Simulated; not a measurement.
# The cost of calculations on GeHBrF

GeHBrF has 4 atoms, and is taken here with a charge of +1 and with spin multiplicity 1. A run at the CCSD(T)/def2-TZVPP level (141 basis functions) took 47 s, on 2 threads of an Arm Neoverse V1. Every run below took under a minute.

Neighbour distances: Ge–Br 2.17 Å, Ge–F 1.67 Å, Ge–H 1.52 Å. Single points, run with an electronic-structure code. Settings: def2-TZVPP (141 functions). Each one ran with 2 threads of an Arm Neoverse V1.
- PBE-D4: 1.9 s; energy −4750.59554 hartree
- r²SCAN-D4: 4.5 s; energy −4751.32040 hartree
- B3LYP-D4: 3.5 s; energy −4751.46072 hartree
- PBE0-D4: 3.8 s; energy −4750.73175 hartree, HOMO–LUMO gap 6.23 eV
- ωB97M-V: 11 s; energy −4751.10115 hartree
- CCSD(T) (19 frozen orbitals): 47 s; energy −4748.38872 hartree, correlation energy −0.77683 hartree

At the same numerical settings on the same kind of machine, r²SCAN-D4 took about 2.3 times as long as PBE-D4, ωB97M-V about 5.5 times and CCSD(T) about 24 times.

The CCSD(T) run was launched with `dft run in.yaml --threads 2 --pin off --events-out ev --progress --plain --max-ram 4352MiB`.

Each time is the wall time of a single run on a host shared with other jobs, which makes it rough. The times of the program are those of a development build of December 2026. Unless noted, its times include a search for a lower state from other starts. The results hold for the settings shown, and need not be converged.
